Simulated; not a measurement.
# CsTaWO6: results and run times by method

The system is a crystal of composition CsTaWO6. A run at the HSE06 level (18 atoms, 4×4×4 k mesh) took 3.3 min, on one NVIDIA H100 GPU and 4 threads of an AMD EPYC 7R13 (Zen 3). Every run below took under five minutes.

Cell: 18 atoms, space group Imma, edges of 7.349 Å, angles of 120.3°, 119.8° and 89.9°, 15.58 Å³ per atom. Single points with forces, stress and bands on a path, computed with an electronic-structure code. Settings: no spin polarisation. Each one ran with one NVIDIA H100 GPU and 4 threads of an AMD EPYC 7R13 (Zen 3).

| Method | Basis | k mesh | Gap (eV) | Pressure (GPa) | Largest force (eV/Å) | Wall time | Notes |
| --- | --- | --- | --- | --- | --- | --- | --- |
| PBE | PAW, 420 eV | 6×6×6 | 2.96 | 4.5 | 0.241 | 23 s |  |
| r²SCAN | PAW, 500 eV | 6×6×6 | 3.26 | 0.0 | 0.001 | 24 s |  |
| HSE06 | PAW, 420 eV | 4×4×4 | 4.24 | −1.2 | 0.254 | 3.3 min |  |
| PBE0 | PAW, 420 eV | 4×4×4 | 4.99 | −1.2 | 0.256 | 3.8 min | also fields on a grid |

No ratio to PBE is drawn for r²SCAN, HSE06 or PBE0, since the runs differ in settings.

Starting cell: 18 atoms, space group Imma, edges of 7.416 Å, angles of 120.4°, 119.8° and 89.9°, 16.01 Å³ per atom. Relaxation of cell and atoms, run with an electronic-structure code. Settings: plane waves to 500 eV with PAW; a 4×4×4 k mesh; no spin polarisation. r²SCAN took 40 s on one NVIDIA H100 GPU and 4 threads of an AMD EPYC 7R13 (Zen 3). Result: relaxed volume 15.58 Å³/atom, gap 3.27 eV.

Each time is the wall time of a single run on a host shared with other jobs, which makes it rough. Other jobs may have used the GPU too. The times of the program are those of a development build of December 2026. Gaps are read on the k mesh, which can miss the band edges. The results hold for the settings shown, and need not be converged.
